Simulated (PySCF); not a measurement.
# The cost of calculations on C4H10O2Se

C4H10O2Se (SMILES CC[Se](=O)(=O)CC) has 17 atoms, and is taken here as neutral and with spin multiplicity 1. An NMR calculation at the CAM-B3LYP/pcSseg-1 level (193 basis functions) finished in 39 s in PySCF, on 1 thread of an AMD EPYC 7B13 (Zen 3). Every run below took under a minute.

Neighbour distances: Se–O 1.58 Å, C–Se 1.96 Å, C–C 1.51 Å, C–H 1.09 Å. NMR calculation, computed with PySCF 2.14.0 (with in-house routines). Settings: pcSseg-1 (193 functions); density fitting; continuum solvent, methanol. CAM-B3LYP took 39 s on 1 thread of an AMD EPYC 7B13 (Zen 3). Result: mean C shielding 149.5 ppm, mean H shielding 29.39 ppm, HOMO–LUMO gap 10.81 eV.

Another geometry was used too. Neighbour distances: Se–O 1.57 Å, C–Se 1.92 Å, C–C 1.51 Å, C–H 1.09 Å. NMR calculation, computed with PySCF 2.14.0 (with in-house routines). Settings: def2-SVP (166 functions); density fitting. KT2 took 31 s on 1 thread of an AMD EPYC 7B13 (Zen 3). Result: mean C shielding 168.2 ppm, mean H shielding 29.78 ppm, HOMO–LUMO gap 6.28 eV.

Each time is the wall time of a single run on a host shared with other jobs, which makes it rough. The results hold for the settings shown, and need not be converged.
